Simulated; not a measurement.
# CoSi216: results and run times by method

The system is a supercell of composition CoSi216 with a charge of +2 per cell. A run at the HSE06 level (217 atoms, 1×1×1 shifted k mesh) finished in 16 min, on one NVIDIA GB300 GPU and 8 threads of an Arm Neoverse V2.

Cell: 217 atoms, edges of 16.298 Å, angles of 90°, 19.95 Å³ per atom. Single point with forces, populations and analysis of states, run with an electronic-structure code. Settings: plane waves to 420 eV with PAW; a 1×1×1 shifted k mesh; spin-polarised; symmetry off. HSE06 took 16 min on one NVIDIA GB300 GPU and 8 threads of an Arm Neoverse V2. Result: largest force 0.321 eV/Å.

At one k point in this cell, the results of HSE06 may be off.

Starting cell: 217 atoms, edges of 16.298 Å, angles of 90°, 19.95 Å³ per atom. Its atoms' positions may differ from those above. Relaxation of the atoms, computed with an electronic-structure code. Further output: populations. Settings: plane waves to 420 eV with PAW; a 1×1×1 shifted k mesh; spin-polarised; symmetry off. PBEsol took 43 s on one NVIDIA GB300 GPU and 8 threads of an Arm Neoverse V2. Result: no gap, net moment 2.52 μB.

The HSE06 run was launched with `dft run in.yaml --threads 8 --pin off --max-ram 118750MiB --runs-dir r --events-out ev --progress --plain --backend cuda --devices 0,`.

Times are wall-clock times, each measured once on a host shared with other jobs, which makes it rough. Other jobs may have used the GPU too. The times of the program are those of a development build of December 2026. With spin, its times can include a search for a lower state. The results hold for the settings shown, and need not be converged.
